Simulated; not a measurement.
# The cost of calculations on C2HFLi

C2HFLi (SMILES [LiH][C][C]F) has 5 atoms, and is taken here as neutral and with spin multiplicity 2. A run at the r²SCAN-D4/def2-SVP level (56 basis functions) finished in 1.4 s, on 2 threads of an Arm Neoverse V1. Every run below took under ten seconds.

Neighbour distances: C–F 1.30 Å, C–C 1.21 Å, Li–C 1.97 Å, Li–H 1.51 Å. Single points, run with an electronic-structure code. Settings: unrestricted. Hardware for each run: 2 threads of an Arm Neoverse V1.

| Method | Basis | Energy (hartree) | Wall time | Notes |
| --- | --- | --- | --- | --- |
| r²SCAN-D4 | def2-SVP (56 functions) | −183.74401 | 1.4 s | no search from other starts |
| HF | STO-3G (21 functions) | −180.53873 | 0.18 s |  |

No cost ratio is given, since the runs differ in settings.

The r²SCAN-D4/def2-SVP run was launched with `dft run input.yaml --threads 2 --pin off --max-ram 4350MiB --events-out events.jsonl --progress --plain --runs-dir runs`.

Times are wall-clock times, each measured once on a shared host, where other jobs can slow it. The times of the program are those of a development build of December 2026. Unless noted, its times include a search for a lower state from other starts. Results belong to these settings; their convergence is not shown here.
